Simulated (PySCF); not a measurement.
What HCTH407 and PBE0 cost for C4H7F3NP

C4H7F3NP (SMILES C=CP(NC)C(F)(F)F) has 16 atoms, and is taken here as neutral and with spin multiplicity 1. An NMR calculation at the PBE0/pcSseg-1 level (195 basis functions) finished in 33 s in PySCF, on 1 thread of an Arm Neoverse V1. Every run below took under a minute.

Neighbour distances include: P–N 1.67 Å, C–P 1.82 to 1.93 Å, C–F 1.34 to 1.35 Å, C–N 1.46 Å. NMR calculations with field gradients, run with PySCF 2.14.0 (with in-house routines). Settings: pcSseg-1 (195 functions); density fitting. Hardware for each run: 1 thread of an Arm Neoverse V1.

Method   Mean C shielding (ppm)  Mean H shielding (ppm)  HOMO–LUMO gap (eV)  Wall time  Notes
HCTH407  72.9                    27.26                   4.50                32 s       continuum solvent, acetone; also a triplet excitation
PBE0     73.6                    27.42                   6.66                33 s

No cost ratio is given, since the runs differ in settings.

Times are wall-clock times, each measured once on a shared host, where other jobs can slow it. The results hold for the settings shown, and need not be converged.
